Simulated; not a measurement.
# C6H6N2O at 3 levels of theory: results, times and hardware

C6H6N2O (SMILES C=C1N=CC=C(C=O)N1) has 15 atoms, and is taken here as neutral and with spin multiplicity 1. A run at the CCSD(T)/def2-SVP level (156 basis functions) finished in 51 s, on 2 threads of an AMD EPYC 9R45 (Zen 5). Every run below took under a minute.

Neighbour distances include: C–O 1.21 Å, C–N 1.30 to 1.42 Å, C–C 1.35 to 1.48 Å, N–H 1.02 Å. Single points, computed with an electronic-structure code. Hardware for each run: 2 threads of an AMD EPYC 9R45 (Zen 5).

| Method | Basis | Energy (hartree) | Correlation energy (hartree) | Wall time | Notes |
| --- | --- | --- | --- | --- | --- |
| MP2 | def2-TZVPP (363 functions) | −416.13347 | −1.56520 | 16 s | 9 frozen orbitals |
| CCSD(T) | def2-SVP (156 functions) | −415.47591 | −1.37822 | 51 s | 9 frozen orbitals |

No cost ratio is given, since the runs differ in settings.

Another geometry was used too. Neighbour distances include: C–O 1.20 Å, C–N 1.28 to 1.42 Å, C–C 1.34 to 1.47 Å, N–H 1.01 Å. Single point, run with an electronic-structure code. Settings: def2-SVP (156 functions); no search from other starts. r²SCAN-D4 took 2.0 s on 2 threads of an AMD EPYC 9R45 (Zen 5). Result: energy −416.38906 hartree, HOMO–LUMO gap 1.26 eV.

The CCSD(T)/def2-SVP run was launched with `dft run input.yaml --threads 2 --pin off --max-ram 5220MiB --events-out events.jsonl --progress --plain --runs-dir runs`.

Times are wall-clock times, each measured once on a shared host, where other jobs can slow it. The program was a development build of December 2026, and later builds may differ in speed. Unless noted, its times include a search for a lower state from other starts. The results hold for the settings shown, and need not be converged.
